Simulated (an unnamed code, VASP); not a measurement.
CuGaSe2 at 4 levels of theory: results, times and hardware

The system is a crystal of composition CuGaSe2. A run at the r²SCANh level (4 atoms, 4×4×2 k mesh) needed 32 min in VASP, with 1 MPI rank on an AMD EPYC (Zen 5).

Cell: 4 atoms, space group P4/mmm, edges of 3.774, 3.774 and 5.266 Å, angles of 90°, 18.75 Å³ per atom. Single points with forces and stress, run with VASP 6.6.1. Settings: no spin polarisation.

Method   Basis                       k mesh  Gap (eV)  Pressure (GPa)  Wall time  Hardware
PBE      PAW (Cu, Ga_d, Se), 520 eV  4×4×3   none      1.0             12 s       1 MPI rank, AMD EPYC 9R45 (Zen 5)
r²SCAN   PAW (Cu, Ga_d, Se), 660 eV  7×7×5   none      −2.1            2.9 min    1 MPI rank, Intel Xeon
r²SCANh  PAW (Cu, Ga_d, Se), 580 eV  4×4×2   none      −2.1            32 min     1 MPI rank, AMD EPYC (Zen 5)

No ratio to PBE is drawn for r²SCAN or r²SCANh, since the runs differ in hardware and settings. The times of r²SCAN and r²SCANh include a first step with PBE, which took 51 s and 21 s.

Starting cell: 4 atoms, space group P4/mmm, edges of 3.696, 3.696 and 5.204 Å, angles of 90°, 17.78 Å³ per atom. Relaxation of cell and atoms, computed with the unnamed code. Settings: plane waves to 500 eV with PAW; a 6×6×4 k mesh; no spin polarisation; r²SCAN+rVV10. Result: relaxed volume 18.02 Å³/atom, no gap.

Each step of the r²SCANh run was launched with:
    mpirun -np 1 vasp_std > vasp.out

Times are wall-clock times, each measured once on a host shared with other jobs, which makes it rough. The 4×4×2 mesh is coarse, and a denser one would cost more. The results hold for the settings shown, and need not be converged.
